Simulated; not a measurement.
# The cost of calculations on Ti3Ni3O

The system is a periodic cell of composition Ti3Ni3O. A run at the r²SCAN level (28 atoms, 5×5×5 k mesh) needed 10 min, on 2 threads of an Arm Neoverse V2.

Starting cell: 28 atoms, space group Fd-3m, edges of 7.905 Å, angles of 60°, 12.48 Å³ per atom. Relaxation of the atoms, computed with an electronic-structure code. Further output: populations and field gradients. Settings: plane waves to 420 eV with PAW; a 5×5×5 k mesh; spin-polarised. PBE took 9.2 min on 2 threads of an Arm Neoverse V2. Result: no gap.

Cell: 28 atoms, space group Fd-3m, edges of 7.905 Å, angles of 60°, 12.48 Å³ per atom. Single point with forces, stress, populations, fields on a grid and field gradients, run with an electronic-structure code. Settings: plane waves to 500 eV with PAW; a 5×5×5 k mesh; spin-polarised. r²SCAN took 10 min on 2 threads of an Arm Neoverse V2. Result: no gap, pressure −11.0 GPa, largest force 0.014 eV/Å.

The r²SCAN run was launched with `dft run input.yaml --threads 2 --pin off --max-ram 5120MiB --backend cpu --events-out ev --progress --plain --runs-dir out`.

Each time is the wall time of a single run on a shared host, where other jobs can slow it. The program was a development build of December 2026, and later builds may differ in speed. With spin, its times can include a search for a lower state. Some runs may not have reached the lowest state. The results hold for the settings shown, and need not be converged.
